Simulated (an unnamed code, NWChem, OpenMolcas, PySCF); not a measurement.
# The cost of calculations on C3H4

C3H4 (SMILES C=C=C) has 7 atoms, and is taken here as neutral and with spin multiplicity 3, which need not be its ground state. A run at the CCSD(T)/def2-TZVP level (117 basis functions) took 41 s in the unnamed code, on 1 thread of an AMD EPYC 9B45 (Zen 5).

Neighbour distances: C–C 1.30 Å, C–H 1.08 Å. Single points, computed with the unnamed code. Settings: def2-TZVP (117 functions); unrestricted. Each run used 1 thread of an AMD EPYC 9B45 (Zen 5).

| Method | Energy (hartree) | Correlation energy (hartree) | Wall time | Notes |
| --- | --- | --- | --- | --- |
| PBE | −116.36258 | – | 7.5 s |  |
| SVWN5 | −115.40999 | – | 3.9 s |  |
| r²SCAN | −116.45723 | – | 12 s |  |
| HF | −115.76790 | – | 3.6 s |  |
| B3LYP | −116.53226 | – | 5.4 s |  |
| CAM-B3LYP | −116.45448 | – | 7.8 s |  |
| PBE0 | −116.37855 | – | 4.8 s |  |
| MP2 | −116.17969 | −0.41179 | 4.2 s | 3 frozen orbitals |
| CCSD(T) | −116.24313 | −0.47522 | 41 s | 3 frozen orbitals |

No ratio to PBE is drawn for the higher levels, because of different settings or searches for a lower state. ⟨S²⟩ of the unrestricted determinant reaches 2.16, against 2.00 for a pure spin state. MP2 gives 87 % of the correlation energy of CCSD(T).

The geometry is the same as above. Single points, run with PySCF 2.14.0. Settings: def2-TZVP (117 functions); unrestricted. Hardware for each run: 1 thread of an Arm Neoverse V2.

| Method | Energy (hartree) | Dipole (D) | Notes |
| --- | --- | --- | --- |
| PBE | −116.36258 | 0.61 |  |
| r²SCAN | −116.45723 | 0.65 |  |
| PBE0 | −116.37855 | 0.62 |  |
| B2PLYP | −116.40761 | – | 3 frozen orbitals |

The geometry is the same as above. Single points, computed with OpenMolcas 26.06. Settings: def2-TZVP (117 functions); unrestricted. Each run used 1 thread of an Arm Neoverse V1.

| Method | Energy (hartree) | Dipole (D) |
| --- | --- | --- |
| PBE | −116.36258 | 0.61 |
| r²SCAN | −116.45723 | 0.65 |
| HF | −115.76790 | 0.56 |
| PBE0 | −116.37855 | 0.62 |

⟨S²⟩ of the unrestricted determinant reaches 2.16, against 2.00 for a pure spin state.

The geometry is the same as above. Single points, computed with NWChem 7.3.0. Settings: def2-TZVP (117 functions); unrestricted.

| Method | Energy (hartree) | Correlation energy (hartree) | Dipole (D) | Hardware | Notes |
| --- | --- | --- | --- | --- | --- |
| PBE | −116.36258 | – | 0.61 | 1 thread, Intel Xeon 6975P-C (Granite Rapids) |  |
| r²SCAN | −116.45723 | – | 0.65 | 1 thread, Intel Xeon 6975P-C (Granite Rapids) |  |
| PBE0 | −116.37855 | – | 0.62 | 1 thread, Intel Xeon 6975P-C (Granite Rapids) |  |
| B2PLYP | −116.40761 | – | – | 1 thread, Intel Xeon Platinum 8259CL (Cascade Lake) | 3 frozen orbitals |
| MP2 | −116.17969 | −0.41179 | – | 1 thread, Intel Xeon Platinum 8259CL (Cascade Lake) | 3 frozen orbitals |

⟨S²⟩ of the unrestricted determinant reaches 2.16, against 2.00 for a pure spin state.

The CCSD(T) run was launched with `dft run input.yaml --threads 1 --pin off --max-ram 3480MiB --events-out events.jsonl --progress --plain --runs-dir runs`.

Each time is the wall time of a single run on a host shared with other jobs, which makes it rough. The unnamed code was a development build of December 2026, and later builds may differ in speed. Unless noted, its times include a search for a lower state from other starts. The results hold for the settings shown, and need not be converged.
